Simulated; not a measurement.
# The cost of calculations on C2H3BrF

C2H3BrF has 7 atoms, and is taken here with a charge of −1 and with spin multiplicity 1. A run at the r²SCAN-D4/def2-SVPD level (128 basis functions) finished in 3.3 s, on 2 threads of an Arm Neoverse V1. Every run below took under ten seconds.

Neighbour distances: C–Br 1.97 Å, C–F 1.41 Å, C–H 1.11 to 1.26 Å. Single points, computed with an electronic-structure code. Each one ran with 2 threads of an Arm Neoverse V1.

| Method | Basis | Energy (hartree) | Wall time | Notes |
| --- | --- | --- | --- | --- |
| r²SCAN-D4 | def2-SVPD (128 functions) | −2751.33107 | 3.3 s | no search from other starts |
| HF | STO-3G (36 functions) | −2718.87554 | 0.23 s |  |

No cost ratio is given, since the runs differ in settings.

The r²SCAN-D4/def2-SVPD run was launched with `dft run input.yaml --threads 2 --pin off --max-ram 4350MiB --events-out events.jsonl --progress --plain --runs-dir runs`.

Times are wall-clock times, each measured once on a host shared with other jobs, which makes it rough. The times of the program are those of a development build of December 2026. Unless noted, its times include a search for a lower state from other starts. The results hold for the settings shown, and need not be converged.
